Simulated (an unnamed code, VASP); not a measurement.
# Timings for NbRu: PBE, HSE06 and more

The system is a crystal of composition NbRu. A relaxation of cell and atoms at the HSE06 level (2 atoms, 4×4×4 k mesh) needed 56 s in the unnamed code, on one NVIDIA H100 GPU and 2 threads of an AMD EPYC 7R13 (Zen 3).

Starting cell: 2 atoms, space group Pm-3m, edges of 3.184 Å, angles of 90°, 16.14 Å³ per atom. Relaxations of cell and atoms, run with the unnamed code. Settings: no spin polarisation.

| Method | Basis | k mesh | Relaxed volume (Å³/atom) | Gap (eV) | Wall time | Hardware | Notes |
| --- | --- | --- | --- | --- | --- | --- | --- |
| PBE-D4 | PAW, 420 eV | 8×8×8 | 15.72 | none | 5.5 s | 2 threads, Arm Neoverse V1 |  |
| revPBE | PAW, 420 eV | 8×8×8 | 16.17 | none | 4.2 s | 2 threads, Arm Neoverse V1 |  |
| r²SCAN-D3(BJ) | PAW, 500 eV | 8×8×8 | 15.57 | none | 7.9 s | 2 threads, Arm Neoverse V1 |  |
| HSE06 | PAW, 420 eV | 4×4×4 | 15.50 | none | 56 s | 1 × NVIDIA H100 + 2 threads, AMD EPYC 7R13 (Zen 3) | also fields on a grid |

No ratio to PBE-D4 is drawn for r²SCAN-D3(BJ) or HSE06, since the runs differ in hardware or settings.

The cell is the same as at the start above. Single points, run with VASP 6.6.1. Settings: no spin polarisation.

| Method | Basis | k mesh | Gap (eV) | Pressure (GPa) | Hardware | Notes |
| --- | --- | --- | --- | --- | --- | --- |
| PBE | PAW (Nb_sv, Ru_pv), 520 eV | 6×6×6 | none | −2.0 | 1 MPI rank, Intel Xeon 6975P-C (Granite Rapids) | also fields on a grid |
| r²SCAN | PAW (Nb_sv, Ru_pv), 550 eV | 6×6×6 | none | −4.8 | 1 MPI rank, Intel Xeon Platinum 8375C (Ice Lake) |  |
| HF | PAW (Nb_sv, Ru_pv), 400 eV | 4×4×4 | none | 1.4 | 1 MPI rank, Intel Xeon Platinum 8559C (Emerald Rapids) |  |
| PBE0 | PAW (Nb_sv, Ru_pv), 400 eV | 4×4×4 | none | −9.4 | 1 MPI rank, AMD EPYC (Zen 5) |  |

Each step of the PBE0 run was launched with `mpirun -np 1 vasp_std > vasp.out`.

Each time is the wall time of a single run on a host shared with other jobs, which makes it rough. Other jobs may have used the GPU too. The times of the unnamed code are those of a development build of December 2026. The 4×4×4 mesh is coarse, and a denser one would cost more. Results belong to these settings; their convergence is not shown here.
